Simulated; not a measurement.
# The cost of calculations on ZrSi6

ZrSi6 has 7 atoms, and is taken here as neutral and with spin multiplicity 1. A run at the CCSD(T)/def2-SVPD level (178 basis functions) took 69 s, on 4 threads of an Arm Neoverse V1, building on an earlier run.

Neighbour distances: Zr–Si 2.58 to 3.26 Å, Si–Si 2.41 to 2.73 Å. Single points, run with an electronic-structure code. Settings: no search from other starts; core potential. Each run used 4 threads of an Arm Neoverse V1.
- PBE-D4 (def2-TZVPD, 298 functions; started from an earlier run): 8.5 s; energy −1783.21038 hartree, HOMO–LUMO gap 0.43 eV
- r²SCAN-D4 (def2-TZVPD, 298 functions; started from an earlier run): 19 s; energy −1783.88389 hartree, HOMO–LUMO gap 0.55 eV
- PBE0-D4 (def2-TZVPD, 298 functions): 16 s; energy −1783.29912 hartree, HOMO–LUMO gap 1.81 eV
- CCSD(T) (def2-SVPD, 178 functions; 30 frozen orbitals; started from an earlier run): 69 s; energy −1780.36299 hartree, correlation energy −0.98977 hartree

No ratio to PBE-D4/def2-TZVPD is drawn for r²SCAN-D4/def2-TZVPD, PBE0-D4/def2-TZVPD or CCSD(T)/def2-SVPD, because of different settings or a start from an earlier run.

The CCSD(T)/def2-SVPD run was launched with `dft run in.yaml --threads 4 --pin off --events-out ev --progress --plain --max-ram 4787MiB`.

Times are wall-clock times, each measured once on a host shared with other jobs, which makes it rough. The times of the program are those of a development build of December 2026. The results hold for the settings shown, and need not be converged.
